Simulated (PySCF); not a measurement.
# C8H13NO: results and run times by method

C8H13NO (SMILES O=CNC1CC12CCCC2) has 23 atoms, and is taken here as neutral and with spin multiplicity 1. A run at the PBE0/def2-SVP level (205 basis functions) took 21 s in PySCF, on 1 thread of an Arm Neoverse V1. Every run below took under a minute.

Neighbour distances include: C–O 1.21 Å, C–N 1.35 to 1.43 Å, C–C 1.50 to 1.53 Å, N–H 1.01 Å. Single point, run with PySCF 2.14.0 (with in-house routines). Settings: def2-SVP (205 functions); density fitting. PBE0 took 21 s on 1 thread of an Arm Neoverse V1. Result: energy −441.80785 hartree, HOMO–LUMO gap 7.75 eV, dipole 3.90 D.

The geometry is the same as above. NMR calculation with field gradients, computed with PySCF 2.14.0 (with in-house routines). Settings: 6-31G* (166 functions); density fitting. KT2 took 51 s on 1 thread of an Arm Neoverse V1. Result: mean C shielding 151.1 ppm, mean H shielding 29.94 ppm, HOMO–LUMO gap 5.52 eV.

Times are wall-clock times, each measured once on a shared host, where other jobs can slow it. Results belong to these settings; their convergence is not shown here.
